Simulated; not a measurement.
# WCu14: results and run times by method

The system is a supercell of composition WCu14. A run at the r²SCAN level (15 atoms, 4×4×4 k mesh) finished in 54 s, on 8 threads of an Arm Neoverse V2. Every run below took under a minute.

Cell: 15 atoms, edges of 6.288 Å, angles of 109.5°, 12.76 Å³ per atom. Single points with forces, computed with an electronic-structure code. Settings: a 4×4×4 k mesh; no spin polarisation. Hardware for each run: 8 threads of an Arm Neoverse V2.

| Method | Basis | Gap (eV) | Largest force (eV/Å) | Wall time |
| --- | --- | --- | --- | --- |
| LDA | PAW (an earlier set), 420 eV | none | 0.170 | 31 s |
| PBEsol | PAW (an earlier set), 420 eV | none | 0.093 | 35 s |
| r²SCAN | PAW (an earlier set), 500 eV | none | 0.073 | 54 s |

No ratio to LDA is drawn for r²SCAN, since the runs differ in settings.

The r²SCAN run was launched with `dft run input.yaml --threads 8 --pin off --max-ram 19783MiB --backend cpu --events-out ev --progress --plain --runs-dir out`.

Times are wall-clock times, each measured once on a host shared with other jobs, which makes it rough. The program was a development build of December 2026, and later builds may differ in speed. The results hold for the settings shown, and need not be converged.
